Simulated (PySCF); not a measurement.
# C2H9GeNOSi at 3 levels of theory: results, times and hardware

C2H9GeNOSi (SMILES CC(=O)[N]([SiH3])[GeH3]) has 15 atoms, and is taken here as neutral and with spin multiplicity 1. An NMR calculation at the PBE0/pcSseg-1 level (178 basis functions) finished in 22 s in PySCF, on 1 thread of an Arm Neoverse V2. Every run below took under a minute.

Neighbour distances include: Ge–N 1.89 Å, Si–N 1.74 Å, C–O 1.23 Å, C–N 1.34 Å. NMR calculations, computed with PySCF 2.14.0 (with in-house routines). Settings: density fitting. Hardware for each run: 1 thread of an Arm Neoverse V2.

| Method | Basis | Mean C shielding (ppm) | Mean H shielding (ppm) | HOMO–LUMO gap (eV) | Wall time | Notes |
| --- | --- | --- | --- | --- | --- | --- |
| BLYP | pcSseg-1 (178 functions) | 77.1 | 27.89 | 5.20 | 28 s |  |
| CAM-B3LYP | 6-311G** (196 functions) | 85.0 | 28.19 | 9.91 | 35 s | also field gradients |
| PBE0 | pcSseg-1 (178 functions) | 84.1 | 27.83 | 7.73 | 22 s | also field gradients |

No ratio to BLYP/pcSseg-1 is drawn for CAM-B3LYP/6-311G** or PBE0/pcSseg-1, since the runs differ in settings.

Times are wall-clock times, each measured once on a host shared with other jobs, which makes it rough. Results belong to these settings; their convergence is not shown here.
